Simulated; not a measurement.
# Timings for CAlBSe: r²SCAN, PBE0 and more

CAlBSe has 4 atoms, and is taken here as neutral and with spin multiplicity 1. A run at the PBE0/def2-TZVPD level (174 basis functions) finished in 61 s, on 1 thread of an AMD EPYC (Zen 3). Every run below took under five minutes.

Neighbour distances: B–Se 1.78 Å, Al–C 1.88 Å, B–C 1.41 Å. Single points, computed with an electronic-structure code. Each run used 1 thread of an AMD EPYC (Zen 3).

| Method | Basis | Energy (hartree) | Wall time | Notes |
| --- | --- | --- | --- | --- |
| r²SCAN-D4 | def2-SVP (78 functions) | −2706.32800 | 6.9 s | no search from other starts |
| HF | STO-3G (37 functions) | −2674.17447 | 5.1 s |  |

No ratio is drawn from the two times, since the runs differ in settings. A busy host probably lengthened the run of HF/STO-3G.

Another geometry was used too. Neighbour distances: B–Se 1.79 Å, Al–C 1.84 Å, B–C 1.44 Å. Single point with forces, computed with an electronic-structure code. Settings: def2-TZVPD (174 functions). PBE0 took 61 s on 1 thread of an AMD EPYC (Zen 3). Result: energy −2706.35878 hartree, HOMO–LUMO gap 1.36 eV, dipole 4.02 D.

The PBE0/def2-TZVPD run was launched with `dft run input.yaml --threads 1 --pin off --max-ram 2610MiB --events-out events.jsonl --progress --plain --runs-dir runs`.

Times are wall-clock times, each measured once on a shared host, where other jobs can slow it. The times of the program are those of a development build of December 2026. Unless noted, its times include a search for a lower state from other starts. Results belong to these settings; their convergence is not shown here.
